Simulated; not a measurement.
The cost of calculations on Mg3S2

Mg3S2 has 5 atoms, and is taken here with a charge of +1 and with spin multiplicity 2. A run at the CCSD(T)/def2-SVP level (90 basis functions) took 13 s, on 4 threads of an Arm Neoverse V1, building on an earlier run. Every run below took under a minute.

Neighbour distances: Mg–S 2.30 to 2.42 Å, Mg–Mg 2.84 Å. Single points, run with an electronic-structure code. Settings: unrestricted; no search from other starts. Each one ran with 4 threads of an Arm Neoverse V1.

Method     Basis                      Energy (hartree)  Correlation energy (hartree)  Wall time  Notes
PBE-D4     def2-TZVP (170 functions)  −1395.86957       –                             3.1 s      started from an earlier run; also forces
r²SCAN-D4  def2-TZVP (170 functions)  −1396.45112       –                             7.0 s      started from an earlier run
HF         STO-3G (45 functions)      −1377.70571       –                             0.20 s
BHLYP-D4   def2-TZVP (170 functions)  −1396.58691       –                             5.5 s      started from an earlier run
HSE06-D4   def2-TZVP (170 functions)  −1395.95886       –                             4.1 s      started from an earlier run
PBE0-D4    def2-TZVP (170 functions)  −1395.98927       –                             4.6 s      started from an earlier run
MP2        def2-TZVP (170 functions)  −1394.77371       −0.88569                      2.7 s      13 frozen orbitals; started from an earlier run
CCSD(T)    def2-SVP (90 functions)    −1393.76412       −0.35987                      13 s       13 frozen orbitals; started from an earlier run

No ratio to PBE-D4/def2-TZVP is drawn for the higher levels, since the runs differ in settings.

The CCSD(T)/def2-SVP run was launched with:
    dft run in.yaml --threads 4 --pin off --events-out ev --progress --plain --max-ram 4787MiB

Times are wall-clock times, each measured once on a shared host, where other jobs can slow it. The program was a development build of December 2026, and later builds may differ in speed. The results hold for the settings shown, and need not be converged.
